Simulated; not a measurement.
# How long does r²SCAN take for C2HLiSe?

C2HLiSe has 5 atoms, and is taken here as neutral and with spin multiplicity 3, which need not be its ground state. A run at the r²SCAN-D4/def2-SVP level (74 basis functions) finished in 38 s, on 2 threads of an AMD EPYC (Zen 3). Every run below took under a minute.

Neighbour distances: C–C 1.20 Å, Li–C 1.85 Å, C–H 1.07 Å. No bond of normal length joins C2HLi and Se, which come within 2.40 Å. Single points, computed with an electronic-structure code. Settings: unrestricted. Each run used 2 threads of an AMD EPYC (Zen 3).

| Method | Basis | Energy (hartree) | Wall time | Notes |
| --- | --- | --- | --- | --- |
| r²SCAN-D4 | def2-SVP (74 functions) | −2485.32166 | 38 s | no search from other starts |
| HF | STO-3G (34 functions) | −2456.13919 | 7.5 s |  |

No cost ratio is given, since the runs differ in settings. A busy host probably lengthened the run of HF/STO-3G.

The r²SCAN-D4/def2-SVP run was launched with `dft run input.yaml --threads 2 --pin off --max-ram 4350MiB --events-out events.jsonl --progress --plain --runs-dir runs`.

Each time is the wall time of a single run on a shared host, where other jobs can slow it. The program was a development build of December 2026, and later builds may differ in speed. Unless noted, its times include a search for a lower state from other starts. Results belong to these settings; their convergence is not shown here.
